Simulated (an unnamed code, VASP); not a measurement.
# How long does HSE06 take for Al5P5?

The system is a slab of composition Al5P5. A run at the HSE06 level (10 atoms, 4×4×1 k mesh) needed 3.8 min in the unnamed code, on 4 threads of an Intel Xeon at 2.3 GHz.

Cell: 10 atoms, edges of 5.470, 3.868 and 24.097 Å, angles of 90°. Single point, run with the unnamed code. Settings: plane waves to 420 eV with PAW (an earlier set); a 4×4×1 k mesh; no spin polarisation. HSE06 took 3.8 min on 4 threads of an Intel Xeon at 2.3 GHz. Result: gap 1.65 eV.

Another structure of this composition, at the start: 10 atoms, edges of 3.868, 3.868 and 27.308 Å, angles of 90°. Relaxation of the atoms, computed with VASP 6.6.1. Settings: plane waves to 520 eV with PAW (Al, P); a 7×7×1 k mesh; no spin polarisation; PBEsol. Result: no gap.

A busy host probably lengthened the run of PBEsol.

The HSE06 run was launched with `dft run input.yaml --threads 4 --pin off --max-ram 7168MiB --backend cpu --events-out ev --progress --plain --runs-dir out`.

Each time is the wall time of a single run on a host shared with other jobs, which makes it rough. The times of the unnamed code are those of a development build of December 2026. Gaps lie between the cell's highest filled and lowest empty level on the k mesh. The results hold for the settings shown, and need not be converged.
